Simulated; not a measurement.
# The cost of calculations on Al12P11O

The system is a supercell of composition Al12P11O with a charge of +1 per cell. A run at the HSE06 level (24 atoms, 1×1×1 shifted k mesh) needed 4.9 s, on one NVIDIA H100 GPU and 4 threads of an AMD EPYC 7R13 (Zen 3). Every run below took under ten seconds.

Cell: 24 atoms, edges of 7.736, 7.736 and 11.604 Å, angles of 60°, 20.46 Å³ per atom. Single point with forces, populations and analysis of states, run with an electronic-structure code. Settings: plane waves to 420 eV with PAW; a 1×1×1 shifted k mesh; no spin polarisation; symmetry off. HSE06 took 4.9 s on one NVIDIA H100 GPU and 4 threads of an AMD EPYC 7R13 (Zen 3). Result: gap 2.19 eV, largest force 0.074 eV/Å.

Starting cell: 24 atoms, edges of 7.736, 7.736 and 11.604 Å, angles of 60°, 20.46 Å³ per atom. Its atoms' positions may differ from those above. Relaxation of the atoms, computed with an electronic-structure code. Further output: populations. Settings: plane waves to 420 eV with PAW; a 1×1×1 shifted k mesh; no spin polarisation; symmetry off. PBEsol took 6.5 s on one NVIDIA H100 GPU and 4 threads of an AMD EPYC 7R13 (Zen 3). Result: gap 1.22 eV.

The HSE06 run was launched with `dft run in.yaml --threads 4 --pin off --max-ram 42750MiB --runs-dir r --events-out ev --progress --plain --backend cuda --devices 0, --max-vram 37GiB`.

Each time is the wall time of a single run on a shared host, where other jobs can slow it. Other jobs may have used the GPU too. The times of the program are those of a development build of December 2026. Gaps lie between the cell's highest filled and lowest empty level on the k mesh. The 1×1×1 mesh is coarse, and a denser one would cost more. Results belong to these settings; their convergence is not shown here.
